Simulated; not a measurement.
# C5H8S: results and run times by method

C5H8S (SMILES C#CCC(C)S) has 14 atoms, and is taken here as neutral and with spin multiplicity 1. A run at the CCSD(T)/def2-SVP level (128 basis functions) finished in 57 s, on 2 threads of an AMD EPYC (Zen 3).

Neighbour distances: C–S 1.84 Å, C–C 1.21 to 1.54 Å, S–H 1.35 Å, C–H 1.07 to 1.11 Å. Single points, computed with an electronic-structure code. Hardware for each run: 2 threads of an AMD EPYC (Zen 3).

| Method | Basis | Energy (hartree) | Correlation energy (hartree) | Wall time | Notes |
| --- | --- | --- | --- | --- | --- |
| MP2 | def2-TZVPP (309 functions) | −592.55012 | −1.00508 | 33 s | 10 frozen orbitals |
| CCSD(T) | def2-SVP (128 functions) | −592.10379 | −0.91006 | 57 s | 10 frozen orbitals |

No ratio is drawn from the two times, since the runs differ in settings.

Another geometry was used too. Neighbour distances: C–S 1.84 Å, C–C 1.20 to 1.53 Å, S–H 1.33 Å, C–H 1.05 to 1.09 Å. Single point, computed with an electronic-structure code. Settings: def2-SVP (128 functions); no search from other starts. r²SCAN-D4 took 6.0 s on 2 threads of an AMD EPYC (Zen 3). Result: energy −593.04897 hartree, HOMO–LUMO gap 5.81 eV.

The CCSD(T)/def2-SVP run was launched with `dft run input.yaml --threads 2 --pin off --max-ram 5220MiB --events-out events.jsonl --progress --plain --runs-dir runs`.

Each time is the wall time of a single run on a host shared with other jobs, which makes it rough. The program was a development build of December 2026, and later builds may differ in speed. Unless noted, its times include a search for a lower state from other starts. Results belong to these settings; their convergence is not shown here.
